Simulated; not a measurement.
# C5H7ClFGaO2: results and run times by method

C5H7ClFGaO2 (SMILES CC1=CC(C)=[O+][Ga-]([F])([Cl])[O]1) has 17 atoms, and is taken here as neutral and with spin multiplicity 3, which need not be its ground state. A run at the RPA@HF/aug-pcseg-2 level (638 basis functions) needed 13 s, on one NVIDIA H100 GPU and 4 threads of an AMD EPYC 7R13 (Zen 3). Every run below took under a minute.

Neighbour distances include: Ga–Cl 2.13 Å, Ga–F 1.75 Å, Ga–O 1.89 Å, C–O 1.28 Å. Single points, computed with an electronic-structure code. Settings: unrestricted. Each one ran with one NVIDIA H100 GPU and 4 threads of an AMD EPYC 7R13 (Zen 3).

| Method | Basis | Energy (hartree) | Correlation energy (hartree) | Dipole (D) | Wall time | Notes |
| --- | --- | --- | --- | --- | --- | --- |
| ωB97 | pcseg-2 (415 functions) | −2830.46144 | – | 7.60 | 6.5 s | density fitting; also forces |
| RPA@HF | aug-pcseg-2 (638 functions) | −2827.95324 | −2.35281 | – | 13 s | no frozen orbitals |

No ratio is drawn from the two times, since the runs differ in settings.

The RPA@HF/aug-pcseg-2 run was launched with `dft run in.yaml --threads 4 --pin off --events-out ev --progress --plain --max-ram 46080MiB --backend cuda --devices 0, --max-vram 37GiB`.

Each time is the wall time of a single run on a host shared with other jobs, which makes it rough. Other jobs may have used the GPU too. The program was a development build of December 2026, and later builds may differ in speed. Unless noted, its times include a search for a lower state from other starts. The results hold for the settings shown, and need not be converged.
